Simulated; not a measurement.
C2H4Cl2OSi: results and run times by method

C2H4Cl2OSi has 10 atoms, and is taken here as neutral and with spin multiplicity 3, which need not be its ground state. A run at the ωB97/cc-pVTZ-DK level (248 basis functions) needed 27 s, on 4 threads of an Intel Xeon 6975P-C (Granite Rapids). Every run below took under a minute.

Neighbour distances include: C–Cl 1.77 to 1.79 Å, Si–O 1.68 Å, Si–C 1.89 to 2.28 Å, C–O 1.41 Å. Single points with forces, run with an electronic-structure code. Settings: unrestricted. Hardware for each run: 4 threads of an Intel Xeon 6975P-C (Granite Rapids).

Method           Basis                       Energy (hartree)  Dipole (D)  Wall time
RPBE-D3(BJ)-ATM  def2-SVPD (173 functions)   −1363.01614       0.93        15 s
ωB97             cc-pVTZ-DK (248 functions)  −1367.12800       2.18        27 s

No cost ratio is given, since the runs differ in settings.

The ωB97/cc-pVTZ-DK run was launched with:
    dft run in.yaml --threads 4 --pin off --events-out ev --progress --plain --max-ram 10444MiB

Times are wall-clock times, each measured once on a shared host, where other jobs can slow it. The program was a development build of December 2026, and later builds may differ in speed. Unless noted, its times include a search for a lower state from other starts. The results hold for the settings shown, and need not be converged.
